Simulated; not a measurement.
# What PBE and RPA@PBE cost for W3Si

W3Si has 4 atoms, and is taken here as neutral and with spin multiplicity 1. A run at the RPA@PBE/def2-TZVP level (157 basis functions) finished in 5.5 s, on 4 threads of an Arm Neoverse V2, building on an earlier run. Every run below took under ten seconds.

Neighbour distances: W–W 2.32 Å, W–Si 2.54 Å. Single points, computed with an electronic-structure code. Settings: def2-TZVP (157 functions); no search from other starts; core potential; started from an earlier run. Hardware for each run: 4 threads of an Arm Neoverse V2.

| Method | Energy (hartree) | Correlation energy (hartree) | HOMO–LUMO gap (eV) | Wall time | Notes |
| --- | --- | --- | --- | --- | --- |
| LDA | −489.27904 | – | 1.44 | 1.1 s |  |
| PBE-D4 | −490.71256 | – | 1.48 | 2.0 s |  |
| r²SCAN-D4 | −490.75993 | – | 1.69 | 5.5 s |  |
| HF | −487.78364 | – | 6.71 | 6.5 s |  |
| CAM-B3LYP-D4 | −490.44033 | – | 4.76 | 3.5 s |  |
| HSE06-D4 | −490.51512 | – | 2.17 | 2.8 s |  |
| LC-ωPBE | −490.46591 | – | 6.64 | 5.0 s |  |
| RPA@PBE | −489.59973 | −1.88428 | – | 5.5 s | 5 frozen orbitals |

No ratio to PBE-D4 is drawn for the higher levels, because of a start from an earlier run.

The RPA@PBE run was launched with `dft run in.yaml --threads 4 --pin off --events-out ev --progress --plain --max-ram 3916MiB`.

Times are wall-clock times, each measured once on a host shared with other jobs, which makes it rough. The times of the program are those of a development build of December 2026. Results belong to these settings; their convergence is not shown here.
